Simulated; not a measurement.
Na30In2F32: results and run times by method

The system is a supercell of composition Na30In2F32. A run at the r²SCAN level (64 atoms, 1×1×1 shifted k mesh) finished in 6.7 s, on one NVIDIA GB300 GPU and 8 threads of an Arm Neoverse V2. Every run below took under ten seconds.

Cell: 64 atoms, edges of 9.260 Å, angles of 90°, 12.41 Å³ per atom. Single point with forces, populations and analysis of states, run with an electronic-structure code. Settings: plane waves to 500 eV with PAW; a 1×1×1 shifted k mesh; no spin polarisation; symmetry off. r²SCAN took 6.7 s on one NVIDIA GB300 GPU and 8 threads of an Arm Neoverse V2. Result: gap 3.95 eV, largest force 0.110 eV/Å.

Starting cell: 64 atoms, edges of 9.260 Å, angles of 90°, 12.41 Å³ per atom. Its atoms' positions may differ from those above. Relaxation of the atoms, run with an electronic-structure code. Further output: populations. Settings: plane waves to 420 eV with PAW; a 1×1×1 shifted k mesh; no spin polarisation; symmetry off. PBEsol took 8.9 s on one NVIDIA GB300 GPU and 8 threads of an Arm Neoverse V2. Result: gap 3.64 eV.

The r²SCAN run was launched with:
    dft run in.yaml --threads 8 --pin off --max-ram 118750MiB --runs-dir r --events-out ev --progress --plain --backend cuda --devices 0,

Each time is the wall time of a single run on a host shared with other jobs, which makes it rough. Other jobs may have used the GPU too. The program was a development build of December 2026, and later builds may differ in speed. Gaps lie between the cell's highest filled and lowest empty level on the k mesh. Results belong to these settings; their convergence is not shown here.
